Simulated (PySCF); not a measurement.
# C5H14P2 at 2 levels of theory: results, times and hardware

C5H14P2 (SMILES CPCCP(C)C) has 21 atoms, and is taken here as neutral and with spin multiplicity 1. An NMR calculation at the B3LYP/pcSseg-1 level (203 basis functions) needed 28 s in PySCF, on 1 thread of an Arm Neoverse V2. Every run below took under a minute.

Neighbour distances: C–P 1.85 to 1.87 Å, C–C 1.53 Å, P–H 1.43 Å, C–H 1.10 Å. NMR calculations, run with PySCF 2.14.0 (with in-house routines). Settings: pcSseg-1 (203 functions); density fitting. Each run used 1 thread of an Arm Neoverse V2.

| Method | Mean C shielding (ppm) | Mean H shielding (ppm) | HOMO–LUMO gap (eV) | Wall time | Notes |
| --- | --- | --- | --- | --- | --- |
| B3LYP | 160.4 | 30.10 | 6.34 | 28 s |  |
| PBE0 | 168.0 | 29.87 | 6.87 | 31 s | continuum solvent, water; also field gradients |

No cost ratio is given, since the runs differ in settings.

Times are wall-clock times, each measured once on a shared host, where other jobs can slow it. The results hold for the settings shown, and need not be converged.
